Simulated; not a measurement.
Timings for BSiH5OCl2: PBE and PBE0

BSiH5OCl2 has 10 atoms, and is taken here as neutral and with spin multiplicity 1. A geometry optimisation at the PBE0-D4/def2-SVP level (107 basis functions) took 75 s, on 2 threads of an Arm Neoverse V1.

Neighbour distances at the start include: B–Cl 1.75 to 1.77 Å, Si–O 1.69 Å, B–O 1.37 Å, Si–H 1.49 Å. No bond of normal length joins BSiH3OCl2 and H2, which come within 2.22 Å. Geometry optimisation, run with an electronic-structure code. Settings: def2-SVP (107 functions). PBE0-D4 took 75 s on 2 threads of an Arm Neoverse V1. Result: energy −1312.11720 hartree, dipole 1.95 D.

Neighbour distances at the start include: B–Cl 1.76 to 1.78 Å, Si–O 1.70 Å, B–O 1.38 Å, Si–H 1.49 to 1.50 Å. No bond of normal length joins BSiH3OCl2 and H2, which come within 2.22 Å. Geometry optimisation, run with an electronic-structure code. Settings: 6-31G* (97 functions). PBE took 6.4 s on 2 threads of an AMD EPYC 9R45 (Zen 5). Result: energy −1312.39030 hartree, dipole 2.17 D.

The PBE0-D4/def2-SVP run was launched with:
    dft run input.yaml --threads 2 --pin off --max-ram 3072MiB --backend cpu --events-out ev --progress --plain --runs-dir out

Each time is the wall time of a single run on a host shared with other jobs, which makes it rough. The program was a development build of December 2026, and later builds may differ in speed. Unless noted, its times include a search for a lower state from other starts. The results hold for the settings shown, and need not be converged.
